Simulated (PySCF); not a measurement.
C6H6O2 at 2 levels of theory: results, times and hardware

C6H6O2 (SMILES Cc1cccoc1=O) has 14 atoms, and is taken here as neutral and with spin multiplicity 1. A run at the PBE0/def2-SVP level (142 basis functions) finished in 8.2 s in PySCF, on 1 thread of an Arm Neoverse V1.

Neighbour distances: C–O 1.21 to 1.38 Å, C–C 1.35 to 1.49 Å, C–H 1.08 to 1.09 Å. Single point, computed with PySCF 2.14.0 (with in-house routines). Settings: def2-SVP (142 functions); density fitting. PBE0 took 8.2 s on 1 thread of an Arm Neoverse V1. Result: energy −381.97703 hartree, HOMO–LUMO gap 5.22 eV, dipole 4.21 D.

The geometry is the same as above. NMR calculation, run with PySCF 2.14.0 (with in-house routines). Settings: pcSseg-1 (166 functions); density fitting. KT3 took 32 s on 1 thread of an Arm Neoverse V1. Result: mean C shielding 71.3 ppm, mean H shielding 27.27 ppm, HOMO–LUMO gap 3.39 eV.

Each time is the wall time of a single run on a shared host, where other jobs can slow it. Results belong to these settings; their convergence is not shown here.
